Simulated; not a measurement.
How long does r²SCAN take for Si2NH2?

Si2NH2 (SMILES [N][Si].[SiH2]) has 5 atoms, and is taken here as neutral and with spin multiplicity 2. A run at the r²SCAN-D4/def2-SVP level (60 basis functions) needed 6.6 s, on 1 thread of an Intel Xeon at 2.5 GHz (Skylake/Cascade Lake). Every run below took under ten seconds.

Neighbour distances: Si–N 1.57 Å, Si–H 1.48 Å. No bond of normal length joins SiN and SiH2, which come within 2.75 Å. Single points, computed with an electronic-structure code. Settings: unrestricted. Each run used 1 thread of an Intel Xeon at 2.5 GHz (Skylake/Cascade Lake).

Method     Basis                    Energy (hartree)  Wall time  Notes
r²SCAN-D4  def2-SVP (60 functions)  −634.40489        6.6 s      no search from other starts
HF         STO-3G (25 functions)    −625.88447        2.9 s

No cost ratio is given, since the runs differ in settings. ⟨S²⟩ of the unrestricted determinant reaches 1.57, against 0.75 for a pure spin state.

The r²SCAN-D4/def2-SVP run was launched with:
    dft run input.yaml --threads 1 --pin off --max-ram 2610MiB --events-out events.jsonl --progress --plain --runs-dir runs

Times are wall-clock times, each measured once on a shared host, where other jobs can slow it. The program was a development build of December 2026, and later builds may differ in speed. Unless noted, its times include a search for a lower state from other starts. Results belong to these settings; their convergence is not shown here.
